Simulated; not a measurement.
# C3H8BNO at 8 levels of theory: results, times and hardware

C3H8BNO (SMILES COCBC=N) has 14 atoms, and is taken here as neutral and with spin multiplicity 1. A run at the CCSD(T)/def2-TZVPP level (298 basis functions) finished in 6.2 min, on 4 threads of an Intel Xeon Platinum 8581C (Emerald Rapids). Every run below took under ten minutes.

Neighbour distances include: C–O 1.40 to 1.41 Å, C–N 1.28 Å, B–C 1.55 to 1.57 Å, N–H 1.02 Å. Single points, computed with an electronic-structure code. Each one ran with 4 threads of an Intel Xeon Platinum 8581C (Emerald Rapids).

| Method | Basis | Energy (hartree) | Correlation energy (hartree) | HOMO–LUMO gap (eV) | Dipole (D) | Wall time | Notes |
| --- | --- | --- | --- | --- | --- | --- | --- |
| PBE-D4 | def2-TZVPP (298 functions) | −273.66080 | – | 2.66 | 2.19 | 2.1 s | also forces |
| r²SCAN-D4 | def2-TZVPP (298 functions) | −273.84447 | – | 3.19 | 2.21 | 3.2 s | also forces |
| B3LYP-D4 | def2-TZVPP (298 functions) | −274.03459 | – | 4.77 | 2.25 | 3.9 s | also forces |
| PBE0-D4 | def2-TZVPP (298 functions) | −273.68380 | – | 5.20 | – | 2.2 s |  |
| ωB97X-V | def2-TZVPP (298 functions) | −273.92336 | – | 9.96 | – | 5.5 s |  |
| B2PLYP | def2-TZVPP (298 functions) | −273.77675 | – | – | – | 5.5 s | 6 frozen orbitals |
| MP2 | def2-QZVPP (582 functions) | −273.43119 | −1.10695 | – | – | 25 s | 6 frozen orbitals |
| CCSD(T) | def2-TZVPP (298 functions) | −273.44043 | −1.12887 | – | – | 6.2 min | 6 frozen orbitals |

At the same numerical settings on the same kind of machine, r²SCAN-D4/def2-TZVPP took about 1.5 times as long as PBE-D4/def2-TZVPP, and B3LYP-D4/def2-TZVPP about 1.8 times. No ratio to PBE-D4/def2-TZVPP is drawn for the other higher levels, since the runs differ in settings.

The CCSD(T)/def2-TZVPP run was launched with `dft run in.yaml --threads 4 --pin off --events-out ev --progress --plain --max-ram 10444MiB`.

Each time is the wall time of a single run on a host shared with other jobs, which makes it rough. The times of the program are those of a development build of December 2026. Unless noted, its times include a search for a lower state from other starts. Results belong to these settings; their convergence is not shown here.
